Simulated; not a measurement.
# Timings for C5H9FOS: HF and r²SCAN

C5H9FOS (SMILES CSCC1(F)COC1) has 17 atoms, and is taken here as neutral and with spin multiplicity 1. A run at the r²SCAN-D4/def2-SVP level (161 basis functions) took 1.8 s, on 4 threads of an Arm Neoverse V2.

Neighbour distances include: C–S 1.81 to 1.82 Å, C–F 1.39 Å, C–O 1.43 Å, C–C 1.52 to 1.53 Å. Single points, computed with an electronic-structure code. Each run used 4 threads of an Arm Neoverse V2.
- r²SCAN-D4 (def2-SVP, 161 functions; no search from other starts): 1.8 s; energy −768.52803 hartree
- HF (STO-3G, 53 functions): 0.22 s; energy −757.31974 hartree

No ratio is drawn from the two times, since the runs differ in settings.

The r²SCAN-D4/def2-SVP run was launched with `dft run input.yaml --threads 4 --pin off --max-ram 7830MiB --events-out events.jsonl --progress --plain --runs-dir runs`.

Each time is the wall time of a single run on a shared host, where other jobs can slow it. The times of the program are those of a development build of December 2026. Unless noted, its times include a search for a lower state from other starts. Results belong to these settings; their convergence is not shown here.
